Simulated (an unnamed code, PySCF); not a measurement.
# C2H7BO2: results and run times by method

C2H7BO2 has 12 atoms, and is taken here as neutral and with spin multiplicity 1.

Neighbour distances: C–O 1.40 to 1.41 Å, B–O 1.35 to 1.36 Å, C–H 1.10 Å, B–H 1.21 Å. Single points, run with the unnamed code. Each one ran with one NVIDIA H100 GPU and 4 threads of an AMD EPYC 7R13 (Zen 3).

| Method | Basis | Energy (hartree) | Dipole (D) | Wall time | Notes |
| --- | --- | --- | --- | --- | --- |
| PBE-D4 | def2-TZVPP | −255.58880 | 1.52 | 1.1 s | also forces |
| r²SCAN-D4 | def2-TZVPP | −255.75905 | 1.53 | 1.2 s | also forces |
| B3LYP-D4 | def2-TZVPP | −255.92650 | 1.55 | 1.3 s | also forces |
| PBE0-D4 | def2-QZVPP | −255.62354 | 1.53 | 1.8 s | also forces |
| ωB97M-V | def2-QZVPP | −255.80927 | 1.55 | 2.5 s | also forces |
| PBE-QIDH | def2-TZVPP | −255.56921 | – | 2.1 s |  |
| MP2 | def2-QZVPP | −255.40759 | – | 1.6 s |  |
| CCSD(T) | def2-QZVPP | −255.47462 | – | 16 s |  |

No ratio to PBE-D4/def2-TZVPP is drawn for the higher levels, because of different settings or a GPU on a shared host.

Another geometry was used too. Neighbour distances: C–O 1.41 Å, B–O 1.35 to 1.36 Å, C–H 1.09 Å, B–H 1.20 Å. Single points, computed with the unnamed code. Settings: def2-TZVPP. Each run used 4 threads of an Arm Neoverse V2.

| Method | Energy (hartree) | Correlation energy (hartree) | HOMO–LUMO gap (eV) | Wall time | Notes |
| --- | --- | --- | --- | --- | --- |
| LDA | −253.77971 | – | 6.57 | 1.0 s |  |
| RPA@PBE | −255.84843 | −1.49588 | – | 3.8 s | 5 frozen orbitals |

On like hardware and at like settings, RPA@PBE took about 3.8 times as long as LDA.

Another geometry was used too. Neighbour distances: C–O 1.40 Å, B–O 1.35 Å, C–H 1.10 Å, B–H 1.22 Å. NMR calculations, computed with PySCF 2.14.0 (with in-house routines). Settings: density fitting. Each one ran with 1 thread of an Arm Neoverse V1.

| Method | Basis | Mean C shielding (ppm) | Mean H shielding (ppm) | HOMO–LUMO gap (eV) | Notes |
| --- | --- | --- | --- | --- | --- |
| KT3 | pcSseg-2 (278 functions) | 123.9 | 27.52 | 6.58 |  |
| PBE0 | pcSseg-1 (120 functions) | 128.3 | 27.51 | 9.16 | also field gradients and fields on a grid |

The RPA@PBE/def2-TZVPP run was launched with `dft run in.yaml --threads 4 --pin off --events-out ev --progress --plain --max-ram 10444MiB`.

Times are wall-clock times, each measured once on a host shared with other jobs, which makes it rough. Other jobs may have used the GPU too. The unnamed code was a development build of December 2026, and later builds may differ in speed. Unless noted, its times include a search for a lower state from other starts. Results belong to these settings; their convergence is not shown here.
